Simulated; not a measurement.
# Timings for C2H2AlO: PBE, CCSD(T) and more

C2H2AlO has 6 atoms, and is taken here with a charge of +1 and with spin multiplicity 1. A run at the CCSD(T)/def2-TZVPP level (163 basis functions) finished in 22 s, on 2 threads of an Arm Neoverse V1. Every run below took under a minute.

Neighbour distances include: Al–C 1.79 Å, C–O 1.26 Å, C–C 1.22 Å, Al–H 1.55 Å. Single points, computed with an electronic-structure code. Settings: def2-TZVPP (163 functions). Each run used 2 threads of an Arm Neoverse V1.

| Method | Energy (hartree) | Correlation energy (hartree) | HOMO–LUMO gap (eV) | Wall time | Notes |
| --- | --- | --- | --- | --- | --- |
| PBE-D4 | −394.47160 | – | – | 2.0 s |  |
| r²SCAN-D4 | −394.66917 | – | – | 3.9 s |  |
| B3LYP-D4 | −394.80884 | – | – | 2.3 s |  |
| PBE0-D4 | −394.49046 | – | 5.68 | 2.7 s |  |
| ωB97M-V | −394.71552 | – | – | 7.0 s |  |
| CCSD(T) | −394.04086 | −0.61961 | – | 22 s | 8 frozen orbitals |

At the same numerical settings on the same kind of machine, r²SCAN-D4 took about 2.0 times as long as PBE-D4, ωB97M-V about 3.6 times and CCSD(T) about 11 times.

The CCSD(T) run was launched with `dft run in.yaml --threads 2 --pin off --events-out ev --progress --plain --max-ram 4352MiB`.

Each time is the wall time of a single run on a host shared with other jobs, which makes it rough. The times of the program are those of a development build of December 2026. Unless noted, its times include a search for a lower state from other starts. Results belong to these settings; their convergence is not shown here.
